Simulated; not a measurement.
# How long does RPA@PBE take for InGa5?

InGa5 has 6 atoms, and is taken here as neutral and with spin multiplicity 1. A run at the RPA@PBE/def2-TZVP level (290 basis functions) needed 21 s, on 4 threads of an Arm Neoverse V2, building on an earlier run.

Neighbour distances: In–Ga 2.80 Å, Ga–Ga 2.52 to 2.57 Å. Single points, computed with an electronic-structure code. Settings: def2-TZVP (290 functions); no search from other starts; core potential; started from an earlier run. Hardware for each run: 4 threads of an Arm Neoverse V2.

| Method | Energy (hartree) | Correlation energy (hartree) | HOMO–LUMO gap (eV) | Wall time | Notes |
| --- | --- | --- | --- | --- | --- |
| PBE-D4 | −9813.10917 | – | 0.71 | 7.0 s |  |
| r²SCAN-D4 | −9814.53410 | – | 0.88 | 17 s |  |
| BHLYP-D4 | −9814.30307 | – | 2.98 | 27 s |  |
| PBE0-D4 | −9813.26295 | – | 1.87 | 27 s |  |
| r²SCAN0-D4 | −9814.35260 | – | 1.97 | 30 s |  |
| B2PLYP | −9812.48747 | – | – | 77 s | 49 frozen orbitals; also forces |
| MP2 | −9806.91517 | −1.45481 | – | 26 s | 49 frozen orbitals |
| RPA@PBE | −9807.34907 | −2.02201 | – | 21 s | 49 frozen orbitals |

No ratio to PBE-D4 is drawn for the higher levels, because of different settings or a start from an earlier run.

The RPA@PBE run was launched with `dft run in.yaml --threads 4 --pin off --events-out ev --progress --plain --max-ram 4787MiB`.

Each time is the wall time of a single run on a shared host, where other jobs can slow it. The program was a development build of December 2026, and later builds may differ in speed. The results hold for the settings shown, and need not be converged.
